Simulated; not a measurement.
C4H6BNS: results and run times by method

C4H6BNS (SMILES NC1=CC=C(S)B1) has 13 atoms, and is taken here as neutral and with spin multiplicity 1. A run at the r²SCAN-D4/def2-SVP level (132 basis functions) finished in 1.6 s, on 2 threads of an Intel Xeon 6975P-C (Granite Rapids). Every run below took under ten seconds.

Neighbour distances include: C–S 1.77 Å, C–N 1.37 Å, C–C 1.35 to 1.46 Å, B–C 1.54 to 1.60 Å. Single points, computed with an electronic-structure code. Each one ran with 2 threads of an Intel Xeon 6975P-C (Granite Rapids).

Method     Basis                     Energy (hartree)  HOMO–LUMO gap (eV)  Wall time  Notes
r²SCAN-D4  def2-SVP (132 functions)  −633.30500        0.57                1.6 s      no search from other starts
HF         STO-3G (45 functions)     −624.31424        –                   0.20 s

No cost ratio is given, since the runs differ in settings.

The r²SCAN-D4/def2-SVP run was launched with:
    dft run input.yaml --threads 2 --pin off --max-ram 5220MiB --events-out events.jsonl --progress --plain --runs-dir runs

Times are wall-clock times, each measured once on a shared host, where other jobs can slow it. The program was a development build of December 2026, and later builds may differ in speed. Unless noted, its times include a search for a lower state from other starts. Results belong to these settings; their convergence is not shown here.
